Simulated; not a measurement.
# What r²SCAN and CCSD(T) cost for C5H7N2P

C5H7N2P (SMILES Nc1cpcc(N)c1) has 15 atoms, and is taken here as neutral and with spin multiplicity 1. A run at the CCSD(T)/def2-SVP level (151 basis functions) finished in 3.3 min, on 2 threads of an AMD EPYC (Zen 3).

Neighbour distances include: C–P 1.73 Å, C–N 1.39 Å, C–C 1.41 Å, N–H 1.01 Å. Single points, run with an electronic-structure code. Each one ran with 2 threads of an AMD EPYC (Zen 3).
- MP2 (def2-TZVPP, 357 functions; 12 frozen orbitals): 70 s; energy −644.52400 hartree, correlation energy −1.35712 hartree
- CCSD(T) (def2-SVP, 151 functions; 12 frozen orbitals): 3.3 min; energy −643.91052 hartree, correlation energy −1.20144 hartree

No cost ratio is given, since the runs differ in settings.

Another geometry was used too. Neighbour distances include: C–P 1.72 Å, C–N 1.38 Å, C–C 1.39 Å, N–H 1.01 Å. Single point, computed with an electronic-structure code. Settings: def2-SVP (151 functions); no search from other starts. r²SCAN-D4 took 12 s on 2 threads of an AMD EPYC (Zen 3). Result: energy −645.07823 hartree, HOMO–LUMO gap 3.49 eV.

The CCSD(T)/def2-SVP run was launched with `dft run input.yaml --threads 2 --pin off --max-ram 5220MiB --events-out events.jsonl --progress --plain --runs-dir runs`.

Each time is the wall time of a single run on a host shared with other jobs, which makes it rough. The times of the program are those of a development build of December 2026. Unless noted, its times include a search for a lower state from other starts. The results hold for the settings shown, and need not be converged.
